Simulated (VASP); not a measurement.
# LuHf3B8 at 2 levels of theory: results, times and hardware

The system is a supercell of composition LuHf3B8. A run at the r²SCAN level (12 atoms, 4×3×4 shifted k mesh) finished in 5.1 min in VASP, with 1 MPI rank on an Intel Xeon 6975P-C (Granite Rapids).

Cell: 12 atoms, edges of 4.713, 6.340 and 4.720 Å, angles of 109.1°, 96.4° and 109.4°, 10.15 Å³ per atom. Single point with forces, stress and fields on a grid, computed with VASP 6.6.1. Settings: plane waves to 580 eV with PAW (B, Hf_pv, Lu); a 4×3×4 shifted k mesh; no spin polarisation. r²SCAN took 5.1 min with 1 MPI rank on an Intel Xeon 6975P-C (Granite Rapids). Result: no gap, pressure 0.6 GPa, largest force 1.971 eV/Å.

The forces show that the atoms are well away from equilibrium. The time of r²SCAN includes a first step with PBE, which took 97 s.

Cell: 12 atoms, edges of 4.713, 6.340 and 4.720 Å, angles of 109.1°, 96.4° and 109.4°, 10.15 Å³ per atom. Its atoms' positions may differ from those above. Single point with forces and stress, computed with VASP 6.6.1. Settings: plane waves to 520 eV with PAW (B, Hf_pv, Lu); a 4×3×4 k mesh; no spin polarisation. PBE took 3.2 min with 1 MPI rank on an AMD EPYC (Zen 5). Result: no gap, pressure 3.1 GPa, largest force 2.775 eV/Å.

The forces show that the atoms are well away from equilibrium.

Each step of the r²SCAN run was launched with `mpirun -np 1 vasp_std > vasp.out`.

Times are wall-clock times, each measured once on a host shared with other jobs, which makes it rough. The results hold for the settings shown, and need not be converged.
